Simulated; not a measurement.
# What PBE and CCSD(T) cost for AlH3SO

AlH3SO has 6 atoms, and is taken here as neutral and with spin multiplicity 1. A run at the CCSD(T)/def2-TZVPP level (157 basis functions) took 13 s, on 2 threads of an Arm Neoverse V2. Every run below took under a minute.

Neighbour distances include: Al–S 2.18 Å, Al–O 1.69 Å, S–H 1.34 Å, Al–H 1.57 Å. The geometry need not be a minimum. Single points, run with an electronic-structure code. Hardware for each run: 2 threads of an Arm Neoverse V2.

| Method | Basis | Energy (hartree) | Correlation energy (hartree) | HOMO–LUMO gap (eV) | Wall time | Notes |
| --- | --- | --- | --- | --- | --- | --- |
| BLYP-D4 | def2-TZVPP (157 functions) | −717.79932 | – | – | 1.1 s |  |
| PBE-D4 | def2-TZVPP (157 functions) | −717.41354 | – | – | 1.3 s |  |
| B97M-V | def2-TZVPP (157 functions) | −717.62335 | – | – | 5.5 s |  |
| r²SCAN-D4 | def2-TZVPP (157 functions) | −717.71378 | – | – | 2.5 s |  |
| HF | STO-3G (26 functions) | −707.83137 | – | – | 0.10 s |  |
| B3LYP-D4 | def2-TZVPP (157 functions) | −717.85421 | – | – | 1.4 s |  |
| PBE0-D4 | def2-TZVPP (157 functions) | −717.46985 | – | 7.21 | 1.6 s |  |
| ωB97M-V | def2-TZVPP (157 functions) | −717.73944 | – | – | 5.5 s |  |
| PBE-QIDH | def2-TZVPP (157 functions) | −717.28588 | – | – | 2.7 s | 11 frozen orbitals |
| MP2 | def2-QZVPP (287 functions) | −716.78358 | −0.54180 | – | 7.0 s | 11 frozen orbitals |
| RPA@PBE | def2-TZVPP (157 functions) | −717.00828 | −0.82726 | – | 2.7 s | 11 frozen orbitals |
| CCSD(T) | def2-TZVPP (157 functions) | −716.76814 | −0.54869 | – | 13 s | 11 frozen orbitals |

On like hardware and at like settings, PBE-QIDH/def2-TZVPP took about 2.1 times as long as PBE-D4/def2-TZVPP, RPA@PBE/def2-TZVPP about 2.0 times and CCSD(T)/def2-TZVPP about 9.6 times. No ratio to PBE-D4/def2-TZVPP is drawn for MP2/def2-QZVPP, since the runs differ in settings.

The CCSD(T)/def2-TZVPP run was launched with `dft run in.yaml --threads 2 --pin off --events-out ev --progress --plain --max-ram 4352MiB`.

Times are wall-clock times, each measured once on a host shared with other jobs, which makes it rough. The program was a development build of December 2026, and later builds may differ in speed. Unless noted, its times include a search for a lower state from other starts. Results belong to these settings; their convergence is not shown here.
